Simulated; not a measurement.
# How long does HSE06 take for Sn32O63?

The system is a supercell of composition Sn32O63 with a charge of +1 per cell. A run at the HSE06 level (95 atoms, 1×1×1 k mesh) finished in 50 s, on one NVIDIA H100 GPU and 4 threads of an AMD EPYC 7R13 (Zen 3), building on an earlier run.

Cell: 95 atoms, edges of 11.626, 11.626 and 13.654 Å, angles of 54°, 54° and 71.9°, 12.71 Å³ per atom. Single points with forces, run with an electronic-structure code. Settings: a 1×1×1 k mesh; spin-polarised; total moment held. Hardware for each run: one NVIDIA H100 GPU and 4 threads of an AMD EPYC 7R13 (Zen 3).
- PBE (plane waves to 420 eV with PAW (an earlier set); started from an earlier run): 3.4 s; gap 0.05 eV, largest force 0.008 eV/Å, net moment 1.00 μB
- r²SCAN (plane waves to 500 eV with PAW (an earlier set)): 5.2 s; gap 0.09 eV, largest force 0.123 eV/Å, net moment 1.00 μB
- HSE06 (plane waves to 420 eV with PAW (an earlier set); started from an earlier run; also populations, field gradients and analysis of states): 50 s; gap 0.30 eV, largest force 0.303 eV/Å, net moment 1.00 μB

No ratio to PBE is drawn for r²SCAN or HSE06, since the runs differ in settings. The gap is 0.25 eV wider with HSE06 than with PBE. At one k point in this cell, the results of HSE06 may be off.

Each time is the wall time of a single run on a shared host, where other jobs can slow it. Other jobs may have used the GPU too. The times of the program are those of a development build of December 2026. With spin, its times can include a search for a lower state. Gaps lie between the cell's highest filled and lowest empty level on the k mesh. Results belong to these settings; their convergence is not shown here.
